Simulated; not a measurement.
# Timings for CH7AlN: HF and r²SCAN

CH7AlN has 10 atoms, and is taken here with a charge of −1 and with spin multiplicity 1. A run at the r²SCAN-D4/def2-SVPD level (120 basis functions) finished in 1.7 s, on 2 threads of an Intel Xeon Platinum 8375C (Ice Lake).

Neighbour distances: Al–C 1.90 Å, Al–H 1.66 to 1.67 Å, N–H 1.02 Å, C–H 1.12 Å. No bond of normal length joins CH4Al and NH3, which come within 2.39 Å. Single points, computed with an electronic-structure code. Each run used 2 threads of an Intel Xeon Platinum 8375C (Ice Lake).
- r²SCAN-D4 (def2-SVPD, 120 functions; no search from other starts): 1.7 s; energy −339.22228 hartree, HOMO–LUMO gap 2.92 eV
- HF (STO-3G, 26 functions): 0.12 s; energy −333.88677 hartree

No ratio is drawn from the two times, since the runs differ in settings. The highest filled level lies above zero in at least one run, where the extra charge is then held only by the finite basis.

The r²SCAN-D4/def2-SVPD run was launched with `dft run input.yaml --threads 2 --pin off --max-ram 4350MiB --events-out events.jsonl --progress --plain --runs-dir runs`.

Times are wall-clock times, each measured once on a host shared with other jobs, which makes it rough. The program was a development build of December 2026, and later builds may differ in speed. Unless noted, its times include a search for a lower state from other starts. Results belong to these settings; their convergence is not shown here.
